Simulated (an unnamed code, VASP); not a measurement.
# The cost of calculations on BaCd2As2

The system is a crystal of composition BaCd2As2. A run at the G₀W₀@PBE level (5 atoms, 6×6×2 k mesh) finished in 15 min in the unnamed code, on 4 threads of an Intel Xeon 6975P-C (Granite Rapids).

Cell: 5 atoms, space group P-3m1, edges of 4.549, 4.549 and 7.734 Å, angles of 90°, 90° and 120°, 27.72 Å³ per atom. Single points, run with the unnamed code. Settings: no spin polarisation.

| Method | Basis | k mesh | Gap (eV) | Pressure (GPa) | Largest force (eV/Å) | Wall time | Hardware | Notes |
| --- | --- | --- | --- | --- | --- | --- | --- | --- |
| PBE | PAW, 420 eV | 6×6×2 | 0.26 | 1.0 | 0.157 | 4.6 s | 4 threads, Intel Xeon at 2.5 GHz (Skylake/Cascade Lake) | also forces and stress |
| r²SCAN | PAW, 500 eV | 6×6×4 | 0.71 | 0.0 | 0.004 | 12 s | 2 threads, Intel Xeon Platinum 8488C (Sapphire Rapids) | also forces, stress and bands on a path |
| HSE06 | PAW, 420 eV | 6×6×2 | 0.92 | 0.0 | 0.037 | 2.5 min | 4 threads, Intel Xeon at 2.5 GHz (Skylake/Cascade Lake) | also forces and stress |
| PBE0 | PAW, 420 eV | 6×6×2 | 1.47 | −0.1 | 0.030 | 84 s | 4 threads, Intel Xeon 6975P-C (Granite Rapids) | also forces, stress and bands on a path |
| G₀W₀@PBE | PAW, 420 eV | 6×6×2 | 0.60 | – | – | 15 min | 4 threads, Intel Xeon 6975P-C (Granite Rapids) | 759 empty bands; screening to 180 eV; contour deformation |

On like hardware and at like settings, HSE06 took about 32 times as long as PBE. No ratio to PBE is drawn for r²SCAN, PBE0 or G₀W₀@PBE, since the runs differ in hardware and settings. The gap is 0.66 eV wider with HSE06 than with PBE. The 0.60 eV of G₀W₀@PBE is a quasiparticle gap; its starting point has 0.26 eV.

Starting cell: 5 atoms, space group P-3m1, edges of 4.560, 4.560 and 7.756 Å, angles of 90°, 90° and 120°, 27.94 Å³ per atom. Relaxations of cell and atoms, computed with VASP 6.6.1. Settings: no spin polarisation. Hardware for each run: 1 MPI rank on an Intel Xeon.

| Method | Basis | k mesh | Relaxed volume (Å³/atom) | Gap (eV) |
| --- | --- | --- | --- | --- |
| PBEsol | PAW (As, Ba_sv, Cd), 500 eV | 12×12×8 | 26.94 | 0.20 |
| r²SCAN | PAW (As, Ba_sv, Cd), 550 eV | 9×9×4 | 27.95 | 0.63 |

The G₀W₀@PBE run was launched with `dft run input.yaml --threads 4 --pin off --max-ram 9216MiB --backend cpu --events-out ev --progress --plain --runs-dir out`.

Each time is the wall time of a single run on a host shared with other jobs, which makes it rough. The times of the unnamed code are those of a development build of December 2026. Gaps are read on the k mesh, which can miss the band edges. The results hold for the settings shown, and need not be converged.
